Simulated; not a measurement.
# Timings for CAlOSi: HF and r²SCAN

CAlOSi (SMILES [C]#[Si][Al+][O-]) has 4 atoms, and is taken here as neutral and with spin multiplicity 2. A run at the r²SCAN-D4/def2-SVP level (64 basis functions) took 16 s, on 1 thread of an Arm Neoverse V1. Every run below took under a minute.

Neighbour distances: Al–Si 2.42 Å, Al–O 1.57 Å, Si–C 1.73 Å. Single points, computed with an electronic-structure code. Settings: unrestricted. Hardware for each run: 1 thread of an Arm Neoverse V1.

| Method | Basis | Energy (hartree) | Wall time | Notes |
| --- | --- | --- | --- | --- |
| r²SCAN-D4 | def2-SVP (64 functions) | −644.64620 | 16 s | no search from other starts |
| HF | STO-3G (28 functions) | −635.57386 | 2.9 s |  |

No ratio is drawn from the two times, since the runs differ in settings. ⟨S²⟩ of the unrestricted determinant reaches 2.73, against 0.75 for a pure spin state.

The r²SCAN-D4/def2-SVP run was launched with `dft run input.yaml --threads 1 --pin off --max-ram 2610MiB --events-out events.jsonl --progress --plain --runs-dir runs`.

Each time is the wall time of a single run on a host shared with other jobs, which makes it rough. The times of the program are those of a development build of December 2026. Unless noted, its times include a search for a lower state from other starts. Results belong to these settings; their convergence is not shown here.
